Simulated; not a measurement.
How long does r²SCAN take for C4H6ClFO2?

C4H6ClFO2 (SMILES COC(=O)C(F)CCl) has 14 atoms, and is taken here as neutral and with spin multiplicity 1. A run at the r²SCAN-D4/def2-SVP level (146 basis functions) finished in 2.2 s, on 4 threads of an Arm Neoverse V1. Every run below took under ten seconds.

Neighbour distances include: C–Cl 1.78 Å, C–F 1.37 Å, C–O 1.20 to 1.42 Å, C–C 1.52 to 1.54 Å. Single points, computed with an electronic-structure code. Hardware for each run: 4 threads of an Arm Neoverse V1.

Method     Basis                     Energy (hartree)  Wall time  Notes
r²SCAN-D4  def2-SVP (146 functions)  −865.83910        2.2 s      no search from other starts
HF         STO-3G (50 functions)     −853.40339        0.22 s

No cost ratio is given, since the runs differ in settings.

The r²SCAN-D4/def2-SVP run was launched with:
    dft run input.yaml --threads 4 --pin off --max-ram 7830MiB --events-out events.jsonl --progress --plain --runs-dir runs

Times are wall-clock times, each measured once on a shared host, where other jobs can slow it. The times of the program are those of a development build of December 2026. Unless noted, its times include a search for a lower state from other starts. Results belong to these settings; their convergence is not shown here.
